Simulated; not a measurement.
# Timings for GaGeNH3F: HF and r²SCAN

GaGeNH3F (SMILES [NH2][Ga+][GeH-][F]) has 7 atoms, and is taken here as neutral and with spin multiplicity 1. A run at the r²SCAN-D4/def2-SVP level (107 basis functions) finished in 0.98 s, on 2 threads of an Intel Xeon 6975P-C (Granite Rapids). Every run below took under ten seconds.

Neighbour distances include: Ga–Ge 2.63 Å, Ge–F 1.86 Å, Ga–N 1.87 Å, Ge–H 1.68 Å. Single points, computed with an electronic-structure code. Each one ran with 2 threads of an Intel Xeon 6975P-C (Granite Rapids).

| Method | Basis | Energy (hartree) | HOMO–LUMO gap (eV) | Wall time | Notes |
| --- | --- | --- | --- | --- | --- |
| r²SCAN-D4 | def2-SVP (107 functions) | −4157.56960 | 3.19 | 0.98 s | no search from other starts |
| HF | STO-3G (49 functions) | −4106.06889 | – | 0.26 s |  |

No ratio is drawn from the two times, since the runs differ in settings.

The r²SCAN-D4/def2-SVP run was launched with `dft run input.yaml --threads 2 --pin off --max-ram 4350MiB --events-out events.jsonl --progress --plain --runs-dir runs`.

Times are wall-clock times, each measured once on a shared host, where other jobs can slow it. The times of the program are those of a development build of December 2026. Unless noted, its times include a search for a lower state from other starts. Results belong to these settings; their convergence is not shown here.
